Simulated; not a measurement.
# CZr: results and run times by method

CZr has 2 atoms, and is taken here with a charge of +1 and with spin multiplicity 8, which need not be its ground state. A run at the CCSDT(Q)/def2-TZVPP level (87 basis functions) finished in 22 s, on one NVIDIA H100 GPU and 2 threads of an AMD EPYC 7R13 (Zen 3). Every run below took under five minutes.

Neighbour distances: Zr–C 2.09 Å. Single points, run with an electronic-structure code. Settings: core potential.

| Method | Basis | Energy (hartree) | Correlation energy (hartree) | Wall time | Hardware | Notes |
| --- | --- | --- | --- | --- | --- | --- |
| BLYP | def2-QZVPP (138 functions) | −84.27158 | – | 15 s | 1 × NVIDIA H100 + 2 threads, AMD EPYC 7R13 (Zen 3) | unrestricted |
| PBE | def2-QZVPP (138 functions) | −84.28908 | – | 9.0 s | 1 × NVIDIA H100 + 2 threads, AMD EPYC 7R13 (Zen 3) | unrestricted |
| B97M-V | def2-QZVPP (138 functions) | −84.34436 | – | 62 s | 1 × NVIDIA H100 + 2 threads, AMD EPYC 7R13 (Zen 3) | unrestricted |
| r²SCAN | def2-QZVPP (138 functions) | −84.36761 | – | 31 s | 1 × NVIDIA H100 + 2 threads, AMD EPYC 7R13 (Zen 3) | unrestricted |
| HF | def2-QZVPP (138 functions) | −83.79998 | – | 9.0 s | 1 thread, AMD EPYC 7R13 (Zen 3) | unrestricted |
| B3LYP | def2-QZVPP (138 functions) | −84.33505 | – | 30 s | 1 × NVIDIA H100 + 2 threads, AMD EPYC 7R13 (Zen 3) | unrestricted |
| PBE0 | def2-QZVPP (138 functions) | −84.28663 | – | 19 s | 1 × NVIDIA H100 + 2 threads, AMD EPYC 7R13 (Zen 3) | unrestricted |
| ωB97M-V | def2-QZVPP (138 functions) | −84.23007 | – | 39 s | 1 × NVIDIA H100 + 2 threads, AMD EPYC 7R13 (Zen 3) | unrestricted |
| B2PLYP | def2-QZVPP (138 functions) | −84.13782 | – | 27 s | 1 × NVIDIA H100 + 2 threads, AMD EPYC 7R13 (Zen 3) | 5 frozen orbitals; unrestricted |
| RPA@PBE | def2-TZVPP (87 functions) | −83.96045 | −0.18246 | 22 s | 1 thread, AMD EPYC 7R13 (Zen 3) | 5 frozen orbitals; unrestricted |
| CCSD(T) | def2-QZVPP (138 functions) | −83.86620 | −0.06622 | 52 s | 1 × NVIDIA H100 + 2 threads, AMD EPYC 7R13 (Zen 3) | 5 frozen orbitals; unrestricted |
| CCSDT(Q) | def2-TZVPP (87 functions) | −83.85962 | −0.06261 | 22 s | 1 × NVIDIA H100 + 2 threads, AMD EPYC 7R13 (Zen 3) | 5 frozen orbitals; unrestricted |
| CCSDTQ | def2-SVP (45 functions) | −83.78432 | −0.04707 | 40 s | 1 × NVIDIA H100 + 2 threads, AMD EPYC 7R13 (Zen 3) | 5 frozen orbitals; restricted open-shell |

No ratio to PBE/def2-QZVPP is drawn for the higher levels, because of different hardware or settings or searches for a lower state. The T1 diagnostic reaches 0.051, so coupled cluster is less dependable here than usual.

The CCSDT(Q)/def2-TZVPP run was launched with `dft run in.yaml --threads 2 --pin off --events-out ev --progress --plain --max-ram 24576MiB --backend cuda --devices 0, --max-vram 18GiB`.

Each time is the wall time of a single run on a shared host, where other jobs can slow it. Other jobs may have used the GPU too. The program was a development build of December 2026, and later builds may differ in speed. Unless noted, its times include a search for a lower state from other starts. The results hold for the settings shown, and need not be converged.
